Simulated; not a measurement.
# What PBE and CCSD(T) cost for Pt3

Pt3 has 3 atoms, and is taken here with a charge of −1 and with spin multiplicity 2. A run at the CCSD(T)/def2-SVPD level (105 basis functions) needed 55 s, on 4 threads of an Arm Neoverse V1, building on an earlier run.

Neighbour distances: Pt–Pt 2.54 Å. Single points, run with an electronic-structure code. Settings: unrestricted; no search from other starts; core potential; started from an earlier run. Each run used 4 threads of an Arm Neoverse V1.

| Method | Basis | Energy (hartree) | Correlation energy (hartree) | Wall time | Notes |
| --- | --- | --- | --- | --- | --- |
| PBE-D4 | def2-TZVPD (129 functions) | −358.24496 | – | 38 s |  |
| revPBE-D4 | def2-TZVPD (129 functions) | −358.37123 | – | 20 s |  |
| r²SCAN-D4 | def2-TZVPD (129 functions) | −358.24547 | – | 24 s |  |
| BHLYP-D4 | def2-TZVPD (129 functions) | −357.61702 | – | 9.0 s |  |
| CAM-B3LYP-D4 | def2-TZVPD (129 functions) | −357.90490 | – | 13 s |  |
| r²SCAN0-D4 | def2-TZVPD (129 functions) | −358.02801 | – | 38 s |  |
| MP2 | def2-TZVPD (129 functions) | −356.61152 | −1.37948 | 3.1 s | no frozen orbitals |
| RPA@PBE | def2-TZVPD (129 functions) | −356.90386 | −1.76263 | 10 s | no frozen orbitals |
| CCSD(T) | def2-SVPD (105 functions) | −356.31867 | −1.10635 | 55 s | no frozen orbitals |

No ratio to PBE-D4/def2-TZVPD is drawn for the higher levels, because of different settings or a start from an earlier run. The highest filled level lies above zero in at least one run, where the extra charge is then held only by the finite basis. ⟨S²⟩ of the unrestricted determinant reaches 1.50, against 0.75 for a pure spin state. The T1 diagnostic reaches 0.069, so coupled cluster is less dependable here than usual.

The CCSD(T)/def2-SVPD run was launched with `dft run in.yaml --threads 4 --pin off --events-out ev --progress --plain --max-ram 3916MiB`.

Times are wall-clock times, each measured once on a shared host, where other jobs can slow it. The program was a development build of December 2026, and later builds may differ in speed. The results hold for the settings shown, and need not be converged.
